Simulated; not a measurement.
# Timings for C4H8N2Si: r²SCAN and PBE0

C4H8N2Si (SMILES C[SiH2]c1c[nH]cn1) has 15 atoms, and is taken here as neutral and with spin multiplicity 3, which need not be its ground state. A run at the PBE0/def2-SVPD level (208 basis functions) took 9.6 s, on 4 threads of an Arm Neoverse V1.

Neighbour distances include: Si–C 1.88 Å, C–N 1.32 to 1.39 Å, C–C 1.39 Å, Si–H 1.51 Å. Single point, run with an electronic-structure code. Settings: def2-SVPD (208 functions); unrestricted. PBE0 took 9.6 s on 4 threads of an Arm Neoverse V1. Result: energy −555.38664 hartree.

Another geometry was used too. Neighbour distances include: Si–C 1.87 to 1.89 Å, C–N 1.30 to 1.37 Å, C–C 1.37 Å, Si–H 1.47 Å. Single point, computed with an electronic-structure code. Settings: def2-SVP (142 functions); unrestricted; no search from other starts. r²SCAN-D4 took 3.9 s on 4 threads of an Arm Neoverse V1. Result: energy −555.61411 hartree.

The PBE0/def2-SVPD run was launched with `dft run input.yaml --threads 4 --pin off --max-ram 7830MiB --events-out events.jsonl --progress --plain --runs-dir runs`.

Times are wall-clock times, each measured once on a shared host, where other jobs can slow it. The times of the program are those of a development build of December 2026. Unless noted, its times include a search for a lower state from other starts. Results belong to these settings; their convergence is not shown here.
